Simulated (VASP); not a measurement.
# The cost of calculations on Ge12

The system is a supercell of composition Ge12. A run at the r²SCAN level (12 atoms, 9×9×2 k mesh) needed 28 min in VASP, with 1 MPI rank on an Intel Xeon.

Cell: 12 atoms, edges of 4.012, 4.012 and 19.653 Å, angles of 90°, 90° and 120°, 22.83 Å³ per atom. Single point with forces, stress and fields on a grid, computed with VASP 6.6.1. Settings: plane waves to 450 eV with PAW (Ge_d); a 9×9×2 k mesh; no spin polarisation. r²SCAN took 28 min with 1 MPI rank on an Intel Xeon. Result: gap 0.32 eV, pressure −0.2 GPa, largest force 0.006 eV/Å.

The time of r²SCAN includes a first step with PBE, which took 6.5 min.

Another structure of this composition: 12 atoms, edges of 4.074, 4.074 and 19.959 Å, angles of 90°, 90° and 120°, 23.91 Å³ per atom. Single point with forces, stress and fields on a grid, run with VASP 6.6.1. Settings: plane waves to 410 eV with PAW (Ge_d); a 9×9×2 k mesh; no spin polarisation. PBE took 5.6 min with 1 MPI rank on an AMD EPYC (Zen 5). Result: no gap, pressure −0.4 GPa, largest force 0.008 eV/Å.

Each step of the r²SCAN run was launched with `mpirun -np 1 vasp_std > vasp.out`.

Times are wall-clock times, each measured once on a shared host, where other jobs can slow it. Gaps lie between the cell's highest filled and lowest empty level on the k mesh. Results belong to these settings; their convergence is not shown here.
